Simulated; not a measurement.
# How long does r²SCAN take for C4H7FSi2?

C4H7FSi2 (SMILES FC1=CC=C([SiH3])[SiH2]1) has 14 atoms, and is taken here as neutral and with spin multiplicity 1. A run at the r²SCAN-D4/def2-SVP level (141 basis functions) needed 3.9 s, on 2 threads of an Arm Neoverse V2.

Neighbour distances include: Si–C 1.87 to 1.90 Å, C–F 1.35 Å, C–C 1.34 to 1.45 Å, Si–H 1.46 to 1.47 Å. Single points, run with an electronic-structure code. Hardware for each run: 2 threads of an Arm Neoverse V2.
- r²SCAN-D4 (def2-SVP, 141 functions; no search from other starts): 3.9 s; energy −834.84903 hartree, HOMO–LUMO gap 3.31 eV
- HF (STO-3G, 50 functions): 0.30 s; energy −822.90533 hartree

No ratio is drawn from the two times, since the runs differ in settings.

The r²SCAN-D4/def2-SVP run was launched with `dft run input.yaml --threads 2 --pin off --max-ram 5220MiB --events-out events.jsonl --progress --plain --runs-dir runs`.

Times are wall-clock times, each measured once on a host shared with other jobs, which makes it rough. The program was a development build of December 2026, and later builds may differ in speed. Unless noted, its times include a search for a lower state from other starts. Results belong to these settings; their convergence is not shown here.
